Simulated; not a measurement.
How long does CCSD(T) take for Mg2Te?

Mg2Te has 3 atoms, and is taken here as neutral and with spin multiplicity 1. A run at the CCSD(T)/def2-TZVPP level (114 basis functions) needed 10 s, on 4 threads of an Arm Neoverse V2, building on an earlier run.

Neighbour distances: Mg–Te 2.68 Å, Mg–Mg 2.76 Å. Single points, run with an electronic-structure code. Each run used 4 threads of an Arm Neoverse V2.

Method     Basis                       Energy (hartree)  Correlation energy (hartree)  HOMO–LUMO gap (eV)  Dipole (D)  Wall time  Notes
BLYP-D4    def2-TZVP (114 functions)   −668.18509        –                             0.68                –           0.90 s     no search from other starts; core potential; started from an earlier run
PBE-D4     def2-TZVP (114 functions)   −667.97178        –                             0.72                –           0.85 s     no search from other starts; core potential; started from an earlier run
r²SCAN-D4  def2-TZVP (114 functions)   −668.26928        –                             0.87                3.01        2.0 s      no search from other starts; core potential; started from an earlier run; also forces
HF         STO-3G (45 functions)       −6941.26367       –                             5.73                –           0.20 s     no search from other starts
BHLYP-D4   def2-TZVP (114 functions)   −668.16229        –                             2.94                –           1.3 s      no search from other starts; core potential; started from an earlier run
HSE06-D4   def2-TZVP (114 functions)   −668.01069        –                             1.15                –           1.2 s      no search from other starts; core potential; started from an earlier run
PBE0-D4    def2-TZVP (114 functions)   −668.02248        –                             1.85                –           1.4 s      core potential; started from an earlier run
B2PLYP     def2-TZVP (114 functions)   −667.91005        –                             –                   –           1.9 s      6 frozen orbitals; no search from other starts; core potential; started from an earlier run
MP2        def2-TZVP (114 functions)   −667.10328        −0.84978                      –                   –           0.90 s     6 frozen orbitals; no search from other starts; core potential; started from an earlier run
RPA@PBE    def2-TZVP (114 functions)   −667.40757        −1.18080                      –                   –           2.6 s      6 frozen orbitals; no search from other starts; core potential; started from an earlier run
CCSD(T)    def2-TZVPP (114 functions)  −667.11615        −0.86265                      –                   –           10 s       6 frozen orbitals; no search from other starts; core potential; started from an earlier run

No ratio to PBE-D4/def2-TZVP is drawn for the higher levels, because of different settings or a start from an earlier run.

The CCSD(T)/def2-TZVPP run was launched with:
    dft run in.yaml --threads 4 --pin off --events-out ev --progress --plain --max-ram 3916MiB

Each time is the wall time of a single run on a shared host, where other jobs can slow it. The times of the program are those of a development build of December 2026. Unless noted, its times include a search for a lower state from other starts. The results hold for the settings shown, and need not be converged.
